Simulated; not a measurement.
# Ge2H5Cl at 12 levels of theory: results, times and hardware

Ge2H5Cl has 8 atoms, and is taken here as neutral and with spin multiplicity 1. A run at the CCSD(T)/def2-TZVPP level (208 basis functions) took 2.6 min, on 4 threads of an Intel Xeon at 2.5 GHz.

Neighbour distances: Ge–Cl 2.20 to 2.61 Å, Ge–H 1.53 to 1.59 Å. The geometry need not be a minimum. Single points, computed with an electronic-structure code. Hardware for each run: 4 threads of an Intel Xeon at 2.5 GHz.

| Method | Basis | Energy (hartree) | Correlation energy (hartree) | HOMO–LUMO gap (eV) | Wall time | Notes |
| --- | --- | --- | --- | --- | --- | --- |
| BLYP-D4 | def2-TZVPP (208 functions) | −4617.32182 | – | – | 3.5 s |  |
| PBE-D4 | def2-TZVPP (208 functions) | −4616.38369 | – | – | 3.5 s |  |
| B97M-V | def2-TZVPP (208 functions) | −4616.31599 | – | – | 13 s |  |
| r²SCAN-D4 | def2-TZVPP (208 functions) | −4617.15595 | – | – | 6.5 s |  |
| HF | STO-3G (50 functions) | −4560.97232 | – | – | 0.76 s |  |
| B3LYP-D4 | def2-TZVPP (208 functions) | −4617.33547 | – | – | 6.0 s |  |
| PBE0-D4 | def2-TZVPP (208 functions) | −4616.53158 | – | 4.69 | 7.5 s |  |
| ωB97M-V | def2-TZVPP (208 functions) | −4616.93613 | – | – | 16 s |  |
| B2PLYP | def2-TZVPP (208 functions) | −4616.33236 | – | – | 13 s | 23 frozen orbitals |
| MP2 | def2-QZVPP (398 functions) | −4614.49543 | −1.25701 | – | 55 s | 23 frozen orbitals |
| RPA@PBE | def2-TZVPP (208 functions) | −4614.24319 | −1.17368 | – | 9.0 s | 23 frozen orbitals |
| CCSD(T) | def2-TZVPP (208 functions) | −4613.91681 | −0.77619 | – | 2.6 min | 23 frozen orbitals |

On like hardware and at like settings, B2PLYP/def2-TZVPP took about 3.6 times as long as PBE-D4/def2-TZVPP, RPA@PBE/def2-TZVPP about 2.6 times and CCSD(T)/def2-TZVPP about 44 times. No ratio to PBE-D4/def2-TZVPP is drawn for MP2/def2-QZVPP, since the runs differ in settings.

The CCSD(T)/def2-TZVPP run was launched with `dft run in.yaml --threads 4 --pin off --events-out ev --progress --plain --max-ram 9574MiB`.

Times are wall-clock times, each measured once on a shared host, where other jobs can slow it. The program was a development build of December 2026, and later builds may differ in speed. Unless noted, its times include a search for a lower state from other starts. The results hold for the settings shown, and need not be converged.
